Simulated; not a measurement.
# What PBE and HSE06 cost for B16As16F

The system is a supercell of composition B16As16F with a charge of −1 per cell. A run at the HSE06 level (33 atoms, 1×1×1 shifted k mesh) needed 11 s, on one NVIDIA H100 GPU and 2 threads of an AMD EPYC 7R13 (Zen 3). Every run below took under a minute.

Cell: 33 atoms, edges of 8.330 Å, angles of 109.5°, 13.48 Å³ per atom. Single points with forces, run with an electronic-structure code. Settings: no spin polarisation. Hardware for each run: one NVIDIA H100 GPU and 2 threads of an AMD EPYC 7R13 (Zen 3).

| Method | Basis | k mesh | Gap (eV) | Largest force (eV/Å) | Wall time |
| --- | --- | --- | --- | --- | --- |
| LDA | PAW (an earlier set), 420 eV | 1×1×1 shifted | 3.01 | 0.106 | 2.5 s |
| PBE | PAW (an earlier set), 420 eV | 2×2×2 shifted | 2.08 | 0.107 | 4.8 s |
| r²SCAN | PAW (an earlier set), 500 eV | 1×1×1 shifted | 3.38 | 0.076 | 3.4 s |
| HSE06 | PAW (an earlier set), 420 eV | 1×1×1 shifted | 3.99 | 0.168 | 11 s |

No ratio to PBE is drawn for r²SCAN or HSE06, since the runs differ in settings. From LDA to HSE06 the gap goes from 3.01 to 3.99 eV. At one k point in this cell, the results of HSE06 may be off.

Times are wall-clock times, each measured once on a shared host, where other jobs can slow it. Other jobs may have used the GPU too. The program was a development build of December 2026, and later builds may differ in speed. Gaps lie between the cell's highest filled and lowest empty level on the k mesh. The 1×1×1 mesh is coarse, and a denser one would cost more. The results hold for the settings shown, and need not be converged.
